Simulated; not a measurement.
# What HF and r²SCAN cost for GaNH3O

GaNH3O has 6 atoms, and is taken here with a charge of +1 and with spin multiplicity 1. A run at the r²SCAN-D4/def2-SVP level (75 basis functions) took 1.7 s, on 1 thread of an Intel Xeon Platinum 8259CL (Cascade Lake). Every run below took under ten seconds.

Neighbour distances: N–O 1.43 Å, O–H 0.98 Å, N–H 1.02 Å. No bond of normal length joins Ga and NH3O, which come within 2.35 Å. Single points, computed with an electronic-structure code. Each one ran with 1 thread of an Intel Xeon Platinum 8259CL (Cascade Lake).

| Method | Basis | Energy (hartree) | HOMO–LUMO gap (eV) | Wall time | Notes |
| --- | --- | --- | --- | --- | --- |
| r²SCAN-D4 | def2-SVP (75 functions) | −2055.92177 | 5.55 | 1.7 s | no search from other starts |
| HF | STO-3G (31 functions) | −2029.95239 | – | 1.2 s |  |

No cost ratio is given, since the runs differ in settings.

The r²SCAN-D4/def2-SVP run was launched with `dft run input.yaml --threads 1 --pin off --max-ram 2610MiB --events-out events.jsonl --progress --plain --runs-dir runs`.

Times are wall-clock times, each measured once on a host shared with other jobs, which makes it rough. The times of the program are those of a development build of December 2026. Unless noted, its times include a search for a lower state from other starts. The results hold for the settings shown, and need not be converged.
